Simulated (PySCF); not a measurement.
What revPBE and HSE06 cost for C2H10Si3

C2H10Si3 (SMILES C=C[SiH2][SiH2][SiH3]) has 15 atoms, and is taken here as neutral and with spin multiplicity 1. An NMR calculation at the HSE06 level (234 basis functions) needed 64 s in PySCF, on 1 thread of an Arm Neoverse V2. Every run below took under five minutes.

Neighbour distances include: Si–Si 2.31 to 2.32 Å, Si–C 1.88 Å, C–C 1.32 Å, Si–H 1.46 to 1.47 Å. NMR calculations, computed with PySCF 2.14.0 (with in-house routines). Settings: density fitting. Each run used 1 thread of an Arm Neoverse V2.

Method  Basis                        Mean C shielding (ppm)  Mean H shielding (ppm)  HOMO–LUMO gap (eV)  Wall time  Notes
revPBE  def2-TZVP (233 functions)    49.2                    27.21                   4.97                20 s       continuum solvent, tetrahydrofuran
HSE06   Sadlej pVTZ (234 functions)  59.6                    27.36                   6.12                64 s       also field gradients
PBE0    pcSseg-1 (156 functions)     45.6                    27.23                   7.01                14 s       also field gradients

No ratio to revPBE/def2-TZVP is drawn for HSE06 or PBE0/pcSseg-1, since the runs differ in settings.

Times are wall-clock times, each measured once on a shared host, where other jobs can slow it. Results belong to these settings; their convergence is not shown here.
